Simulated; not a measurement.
How long does r²SCAN take for NaNH2O?

NaNH2O has 5 atoms, and is taken here as neutral and with spin multiplicity 1. A run at the r²SCAN-D4/def2-SVP level (53 basis functions) took 1.5 s, on 1 thread of an Arm Neoverse V1.

Neighbour distances: Na–O 1.93 Å, Na–N 2.05 Å, N–O 1.26 Å. No bond of normal length joins NaNO, H and H, which come within 0.80 Å. Single points, run with an electronic-structure code. Each one ran with 1 thread of an Arm Neoverse V1.

Method     Basis                    Energy (hartree)  Wall time  Notes
r²SCAN-D4  def2-SVP (53 functions)  −293.05750        1.5 s      no search from other starts
HF         STO-3G (21 functions)    −288.45950        0.12 s

No ratio is drawn from the two times, since the runs differ in settings.

The r²SCAN-D4/def2-SVP run was launched with:
    dft run input.yaml --threads 1 --pin off --max-ram 2610MiB --events-out events.jsonl --progress --plain --runs-dir runs

Times are wall-clock times, each measured once on a host shared with other jobs, which makes it rough. The times of the program are those of a development build of December 2026. Unless noted, its times include a search for a lower state from other starts. The results hold for the settings shown, and need not be converged.
